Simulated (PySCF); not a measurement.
# Timings for C3H6N2OSi: BHandHLYP, PBE0 and more

C3H6N2OSi (SMILES [SiH3]Nc1cnoc1) has 13 atoms, and is taken here as neutral and with spin multiplicity 1. An NMR calculation at the PBE0/pcSseg-1 level (156 basis functions) took 14 s in PySCF, on 1 thread of an Arm Neoverse V1.

Neighbour distances include: Si–N 1.73 Å, N–O 1.35 Å, C–O 1.35 Å, C–N 1.30 to 1.37 Å. NMR calculations, computed with PySCF 2.14.0 (with in-house routines). Settings: density fitting.
- BHandHLYP (Sadlej pVTZ, 230 functions; also field gradients): 34 s on 1 thread of an Arm Neoverse V2; mean C shielding 52.8 ppm, mean H shielding 26.39 ppm, HOMO–LUMO gap 7.23 eV
- PBE0 (pcSseg-1, 156 functions): 14 s on 1 thread of an Arm Neoverse V1; mean C shielding 44.3 ppm, mean H shielding 26.13 ppm, HOMO–LUMO gap 6.08 eV
- ωB97X (def2-SVPD, 195 functions; continuum solvent, chloroform; also field gradients): 34 s on 1 thread of an Arm Neoverse V2; mean C shielding 60.5 ppm, mean H shielding 26.22 ppm, HOMO–LUMO gap 10.18 eV

No ratio to BHandHLYP is drawn for PBE0/pcSseg-1 or ωB97X/def2-SVPD, since the runs differ in hardware or settings.

Each time is the wall time of a single run on a shared host, where other jobs can slow it. Results belong to these settings; their convergence is not shown here.
